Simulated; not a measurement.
# Timings for CH4BFOSi: wPBEh and B2PLYP

CH4BFOSi has 9 atoms, and is taken here as neutral and with spin multiplicity 3, which need not be its ground state. A run at the B2PLYP/STO-3G level (33 basis functions) needed 4.2 s, on 2 threads of an Arm Neoverse V2.

Neighbour distances include: Si–O 1.66 Å, Si–C 1.80 Å, B–F 1.35 Å, C–O 1.45 Å. The geometry need not be a minimum. Single point with forces, run with an electronic-structure code. Settings: ANO-RCC-VTZP (210 functions); unrestricted. wPBEh took 28 s on 2 threads of an Arm Neoverse V2. Result: energy −530.32558 hartree, dipole 0.96 D.

Another geometry was used too. Neighbour distances include: Si–O 1.58 Å, Si–C 1.76 Å, B–F 1.28 Å, C–O 1.42 Å. The geometry need not be a minimum. Single point, computed with an electronic-structure code. Settings: STO-3G (33 functions); unrestricted. B2PLYP (9 frozen orbitals) took 4.2 s on 2 threads of an Arm Neoverse V2. Result: energy −522.58832 hartree.

The B2PLYP/STO-3G run was launched with `dft run in.yaml --threads 2 --pin off --events-out ev --progress --plain --max-ram 4352MiB`.

Each time is the wall time of a single run on a shared host, where other jobs can slow it. The program was a development build of December 2026, and later builds may differ in speed. Unless noted, its times include a search for a lower state from other starts. The results hold for the settings shown, and need not be converged.
